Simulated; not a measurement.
# Timings for CuBr2: PBE, PBE0 and more

CuBr2 has 3 atoms, and is taken here with a charge of +1 and with spin multiplicity 1. A run at the PBE0-D4/def2-TZVP level (141 basis functions) took 29 s, on 4 threads of an Arm Neoverse N1. Every run below took under a minute.

Neighbour distances: Cu–Br 2.22 Å. Single points, computed with an electronic-structure code. Settings: def2-TZVP (141 functions); no search from other starts. Hardware for each run: 4 threads of an Arm Neoverse N1.

| Method | Energy (hartree) | HOMO–LUMO gap (eV) | Wall time | Notes |
| --- | --- | --- | --- | --- |
| PBE-D4 | −6787.52126 | – | 8.5 s | started from an earlier run |
| r²SCAN-D4 | −6788.48039 | – | 23 s | started from an earlier run |
| PBE0-D4 | −6787.66066 | 1.31 | 29 s |  |

No ratio to PBE-D4 is drawn for r²SCAN-D4 or PBE0-D4, because of different settings or a start from an earlier run.

The PBE0-D4 run was launched with `dft run in.yaml --threads 4 --pin off --events-out ev --progress --plain --max-ram 3916MiB`.

Times are wall-clock times, each measured once on a shared host, where other jobs can slow it. The program was a development build of December 2026, and later builds may differ in speed. The results hold for the settings shown, and need not be converged.
